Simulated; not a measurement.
# Timings for BeGaH3: PBE, HSE06 and more

The system is a crystal of composition BeGaH3. A run at the HSE06 level (5 atoms, 6×6×6 k mesh) needed 8.7 min, on 1 thread of an Intel Xeon Platinum 8488C (Sapphire Rapids).

Cell: 5 atoms, space group R3, edges of 4.513 Å, angles of 57.2°, 12.17 Å³ per atom. Single points, run with an electronic-structure code. Settings: no spin polarisation. Hardware for each run: 1 thread of an Intel Xeon Platinum 8488C (Sapphire Rapids).

| Method | Basis | k mesh | Gap (eV) | Pressure (GPa) | Largest force (eV/Å) | Wall time | Notes |
| --- | --- | --- | --- | --- | --- | --- | --- |
| PBE | PAW, 420 eV | 12×12×12 | 2.30 | – | – | 15 s | started from an earlier run; also analysis of states |
| r²SCAN | PAW, 500 eV | 12×12×12 | 2.51 | −1.4 | 0.289 | 37 s | also forces and stress |
| HSE06 | PAW, 420 eV | 6×6×6 | 3.01 | −0.8 | 0.184 | 8.7 min | also forces, stress, bands on a path, DOS, populations and fields on a grid |

No ratio to PBE is drawn for r²SCAN or HSE06, since the runs differ in settings.

The HSE06 run was launched with `dft run input.yaml --threads 1 --pin off --max-ram 2560MiB --backend cpu --events-out ev --progress --plain --runs-dir out`.

Each time is the wall time of a single run on a shared host, where other jobs can slow it. The program was a development build of December 2026, and later builds may differ in speed. Gaps are read on the k mesh, which can miss the band edges. The results hold for the settings shown, and need not be converged.
